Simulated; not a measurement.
# How long does r²SCAN take for CH5AlGe?

CH5AlGe has 8 atoms, and is taken here as neutral and with spin multiplicity 1. A run at the r²SCAN-D4/def2-SVP level (89 basis functions) took 0.86 s, on 2 threads of an Intel Xeon 6975P-C (Granite Rapids). Every run below took under ten seconds.

Neighbour distances include: Al–Ge 2.66 Å, Ge–C 1.94 Å, Al–C 2.07 Å, Al–H 1.54 to 1.89 Å. Single points, computed with an electronic-structure code. Each one ran with 2 threads of an Intel Xeon 6975P-C (Granite Rapids).

| Method | Basis | Energy (hartree) | HOMO–LUMO gap (eV) | Wall time | Notes |
| --- | --- | --- | --- | --- | --- |
| r²SCAN-D4 | def2-SVP (89 functions) | −2360.06267 | 2.59 | 0.86 s | no search from other starts |
| HF | STO-3G (37 functions) | −2330.97468 | – | 0.14 s |  |

No ratio is drawn from the two times, since the runs differ in settings.

The r²SCAN-D4/def2-SVP run was launched with `dft run input.yaml --threads 2 --pin off --max-ram 4350MiB --events-out events.jsonl --progress --plain --runs-dir runs`.

Each time is the wall time of a single run on a host shared with other jobs, which makes it rough. The program was a development build of December 2026, and later builds may differ in speed. Unless noted, its times include a search for a lower state from other starts. Results belong to these settings; their convergence is not shown here.
